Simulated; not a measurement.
# Timings for Zn5Te5: PBEsol and HSE06

The system is a slab of composition Zn5Te5. A run at the HSE06 level (10 atoms, 4×4×1 k mesh) needed 8.5 min, on 4 threads of an Intel Xeon at 2.3 GHz.

Cell: 10 atoms, edges of 6.067, 4.290 and 24.950 Å, angles of 90°. Single point, computed with an electronic-structure code. Settings: plane waves to 420 eV with PAW (an earlier set); a 4×4×1 k mesh; no spin polarisation. HSE06 took 8.5 min on 4 threads of an Intel Xeon at 2.3 GHz. Result: gap 2.54 eV.

Another structure of this composition, at the start: 10 atoms, edges of 6.067, 4.290 and 24.580 Å, angles of 90°. Relaxation of the atoms, computed with an electronic-structure code. Settings: plane waves to 420 eV with PAW (an earlier set); a 4×6×1 k mesh; no spin polarisation. PBEsol took 80 s on 4 threads of an Intel Xeon at 2.3 GHz. Result: gap 1.72 eV.

The HSE06 run was launched with `dft run input.yaml --threads 4 --pin off --max-ram 7168MiB --backend cpu --events-out ev --progress --plain --runs-dir out`.

Times are wall-clock times, each measured once on a shared host, where other jobs can slow it. The program was a development build of December 2026, and later builds may differ in speed. Gaps lie between the cell's highest filled and lowest empty level on the k mesh. Results belong to these settings; their convergence is not shown here.
